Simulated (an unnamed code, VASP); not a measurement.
What PBE and r²SCAN cost for HfC

The system is a crystal of composition HfC. A run at the r²SCAN level (2 atoms, 15×15×15 k mesh) took 1.7 min in VASP, with 1 MPI rank on an Intel Xeon.

Cell: 2 atoms, space group P-6m2, edges of 3.228, 3.228 and 2.899 Å, angles of 90°, 90° and 120°, 13.08 Å³ per atom. Single points with forces, stress and fields on a grid, computed with VASP 6.6.1. Settings: plane waves to 520 eV with PAW (C, Hf_pv); no spin polarisation. Each one ran with 1 MPI rank on an Intel Xeon.

Method  k mesh    Gap (eV)  Pressure (GPa)  Wall time  Notes
PBE+U   12×12×12  none      11.5            17 s       U = 3 eV on Hf
r²SCAN  15×15×15  none      −1.2            1.7 min

No ratio is drawn from the two times, since the runs differ in settings. The time of r²SCAN includes a first step with PBE, which took 23 s.

Starting cell: 2 atoms, space group P-6m2, edges of 3.228, 3.228 and 2.925 Å, angles of 90°, 90° and 120°, 13.19 Å³ per atom. Relaxation at fixed volume, computed with the unnamed code. Settings: plane waves to 500 eV with PAW; a 12×12×12 k mesh; no spin polarisation. r²SCAN result: no gap.

Each step of the r²SCAN (VASP) run was launched with:
    mpirun -np 1 vasp_std > vasp.out

Times are wall-clock times, each measured once on a shared host, where other jobs can slow it. The unnamed code was a development build of December 2026. The results hold for the settings shown, and need not be converged.
